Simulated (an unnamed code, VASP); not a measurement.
# Sr3Zr2Ge9O9: PBEsol and HSE06

The system is an interface cell of composition Sr3Zr2Ge9O9. A run at the HSE06 level (23 atoms, 6×6×1 k mesh) took 24 s in the unnamed code, on one NVIDIA H100 GPU and 4 threads of an AMD EPYC 7R13 (Zen 3).

Cell: 23 atoms, edges of 4.013, 4.013 and 23.299 Å, angles of 90°. Single point, computed with the unnamed code. Settings: plane waves to 420 eV with PAW (an earlier set); a 6×6×1 k mesh; no spin polarisation. HSE06 took 24 s on one NVIDIA H100 GPU and 4 threads of an AMD EPYC 7R13 (Zen 3). Result: gap 0.98 eV.

The cell is the same as above. Single point with forces, stress and fields on a grid, run with VASP 6.6.1. Settings: plane waves to 520 eV with PAW (Ge_d, O, Sr_sv, Zr_sv); an 8×8×2 k mesh; no spin polarisation. PBEsol result: gap 0.14 eV, largest force 0.029 eV/Å.

Each time is the wall time of a single run on a shared host, where other jobs can slow it. Other jobs may have used the GPU too. The times of the unnamed code are those of a development build of December 2026. Gaps lie between the cell's highest filled and lowest empty level on the k mesh. Results belong to these settings; their convergence is not shown here.
